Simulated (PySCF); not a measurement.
# C4H3F3O2 at 2 levels of theory: results, times and hardware

C4H3F3O2 (SMILES O=C(O)C=CC(F)(F)F) has 12 atoms, and is taken here as neutral and with spin multiplicity 1. A TDDFT calculation at the PBE0/def2-SVPD level (219 basis functions) took 25 s in PySCF, on 1 thread of an Intel Xeon 6975P-C (Granite Rapids). Every run below took under a minute.

Neighbour distances include: C–F 1.34 Å, C–O 1.20 to 1.33 Å, C–C 1.33 to 1.50 Å, O–H 0.97 Å. TDDFT calculations with polarisability, run with PySCF 2.14.0 (with in-house routines). Settings: density fitting. Each run used 1 thread of an Intel Xeon 6975P-C (Granite Rapids).
- revPBE (pcseg-1, 141 functions; 1 singlet; Tamm–Dancoff): 20 s; lowest singlet excitation 3.96 eV, HOMO–LUMO gap 3.84 eV
- PBE0 (def2-SVPD, 219 functions; 6 singlets and 2 triplets): 25 s; lowest singlet excitation 4.64 eV, HOMO–LUMO gap 6.44 eV

No ratio is drawn from the two times, since the runs differ in settings.

Times are wall-clock times, each measured once on a shared host, where other jobs can slow it. The results hold for the settings shown, and need not be converged.
